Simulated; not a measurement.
# Timings for CAl: PBE, CCSDT(Q) and more

CAl has 2 atoms, and is taken here with a charge of +1 and with spin multiplicity 5, which need not be its ground state. A run at the CCSDT(Q)/cc-pVTZ level (64 basis functions) needed 24 s, on 1 thread of an Arm Neoverse V1.

Neighbour distances: Al–C 1.97 Å. Single points, computed with an electronic-structure code.

| Method | Basis | Energy (hartree) | Correlation energy (hartree) | Wall time | Hardware | Notes |
| --- | --- | --- | --- | --- | --- | --- |
| PBE | cc-pVTZ (64 functions) | −279.80396 | – | 0.90 s | 1 thread, Arm Neoverse V1 | unrestricted |
| r²SCAN | cc-pVTZ (64 functions) | −279.95676 | – | 2.5 s | 1 thread, Arm Neoverse V1 | unrestricted |
| HF | cc-pVTZ (64 functions) | −279.36482 | – | 0.33 s | 1 thread, Arm Neoverse V1 | unrestricted |
| B3LYP | cc-pVTZ (64 functions) | −280.00854 | – | 1.1 s | 1 thread, Arm Neoverse V1 | unrestricted |
| PBE0 | cc-pVTZ (64 functions) | −279.83352 | – | 1.1 s | 1 thread, Arm Neoverse V1 | unrestricted |
| ωB97M-V | cc-pVTZ (64 functions) | −279.96376 | – | 4.4 s | 1 thread, Arm Neoverse V1 | unrestricted |
| B2PLYP | cc-pVTZ (64 functions) | −279.84543 | – | 1.6 s | 1 thread, Arm Neoverse V1 | 6 frozen orbitals; unrestricted |
| RPA@PBE | cc-pVTZ (64 functions) | −279.57186 | −0.22677 | 1.4 s | 1 thread, Arm Neoverse V1 | 6 frozen orbitals; unrestricted |
| FIC-NEVPT4(SD)(6,8) | cc-pVDZ (32 functions) | −279.44462 | – | 1.1 s | 1 thread, Arm Neoverse V2 | frozen core; restricted open-shell |
| CCSD(T) | cc-pVTZ (64 functions) | −279.48071 | −0.11588 | 1.5 s | 1 thread, Arm Neoverse V1 | 6 frozen orbitals; unrestricted |
| CCSD(T) | def2-QZVPP (127 functions) | −279.49172 | −0.12168 | 5.0 s | 1 × NVIDIA H100 + 2 threads, AMD EPYC 7R13 (Zen 3) | 6 frozen orbitals; unrestricted |
| CCSDT(Q) | cc-pVTZ (64 functions) | −279.48211 | −0.11729 | 24 s | 1 thread, Arm Neoverse V1 | 6 frozen orbitals; unrestricted |
| CCSDTQ | STO-3G (14 functions) | −276.10779 | −0.04345 | 4.0 s | 1 thread, Arm Neoverse V1 | 6 frozen orbitals; restricted open-shell; no search from other starts |
| full CI | cc-pVDZ (32 functions) | −279.44639 | – | 27 s | 1 thread, Arm Neoverse V2 | 6 frozen orbitals; restricted open-shell |

No ratio to PBE/cc-pVTZ is drawn for the higher levels, because of different hardware or settings or searches for a lower state. CCSDT(Q)/cc-pVTZ lies 1.40 millihartree below CCSD(T)/cc-pVTZ.

The CCSDT(Q)/cc-pVTZ run was launched with `dft run in.yaml --threads 1 --pin off --events-out ev --progress --plain --max-ram 2393MiB`.

Each time is the wall time of a single run on a host shared with other jobs, which makes it rough. Other jobs may have used the GPU too. The program was a development build of December 2026, and later builds may differ in speed. Unless noted, its times include a search for a lower state from other starts. The results hold for the settings shown, and need not be converged.
